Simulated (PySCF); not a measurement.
What CAM-B3LYP and PBE0 cost for C5H9Cl

C5H9Cl (SMILES C=C(C)CCCl) has 15 atoms, and is taken here as neutral and with spin multiplicity 1. An NMR calculation at the PBE0/pcSseg-1 level (154 basis functions) finished in 20 s in PySCF, on 1 thread of an Intel Xeon Platinum 8488C (Sapphire Rapids). Every run below took under a minute.

Neighbour distances: C–Cl 1.89 Å, C–C 1.33 to 1.55 Å, C–H 1.12 to 1.34 Å. TDDFT calculation with polarisability, run with PySCF 2.14.0 (with in-house routines). Settings: def2-SVPD (199 functions); density fitting. CAM-B3LYP (5 singlets and 2 triplets) took 33 s on 1 thread of an Intel Xeon Platinum 8488C (Sapphire Rapids). Result: lowest singlet excitation 6.21 eV, HOMO–LUMO gap 9.09 eV.

The geometry is the same as above. NMR calculation with field gradients, computed with PySCF 2.14.0 (with in-house routines). Settings: pcSseg-1 (154 functions); density fitting. PBE0 took 20 s on 1 thread of an Intel Xeon Platinum 8488C (Sapphire Rapids). Result: mean C shielding 87.2 ppm, mean H shielding 25.75 ppm, HOMO–LUMO gap 6.79 eV.

Each time is the wall time of a single run on a host shared with other jobs, which makes it rough. Results belong to these settings; their convergence is not shown here.
